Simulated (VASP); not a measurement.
# The cost of calculations on WTl2O4

The system is a crystal of composition WTl2O4. A run at the r²SCAN level (14 atoms, 4×4×3 k mesh) needed 22 min in VASP, with 1 MPI rank on an AMD EPYC 7R13 (Zen 3).

Cell: 14 atoms, space group P-3m1, edges of 6.225, 6.225 and 8.339 Å, angles of 90°, 90° and 120°, 19.99 Å³ per atom. Single points with forces and stress, run with VASP 6.6.1. Settings: no spin polarisation.
- PBE (plane waves to 520 eV with PAW (O, Tl_d, W_sv); 3×3×2 mesh): 3.0 min with 1 MPI rank on an Intel Xeon Platinum 8488C (Sapphire Rapids); gap 3.38 eV, pressure 3.0 GPa, largest force 0.447 eV/Å
- r²SCAN (plane waves to 580 eV with PAW (O, Tl_d, W_sv); 4×4×3 mesh; also field gradients): 22 min with 1 MPI rank on an AMD EPYC 7R13 (Zen 3); gap 3.59 eV, pressure 0.0 GPa, largest force 0.018 eV/Å

No ratio is drawn from the two times, since the runs differ in hardware and settings. The time of r²SCAN includes a first step with PBE, which took 4.8 min. A busy host probably lengthened the run of r²SCAN.

Each step of the r²SCAN run was launched with `mpirun -np 1 vasp_std > vasp.out`.

Each time is the wall time of a single run on a host shared with other jobs, which makes it rough. Gaps are read on the k mesh, which can miss the band edges. Results belong to these settings; their convergence is not shown here.
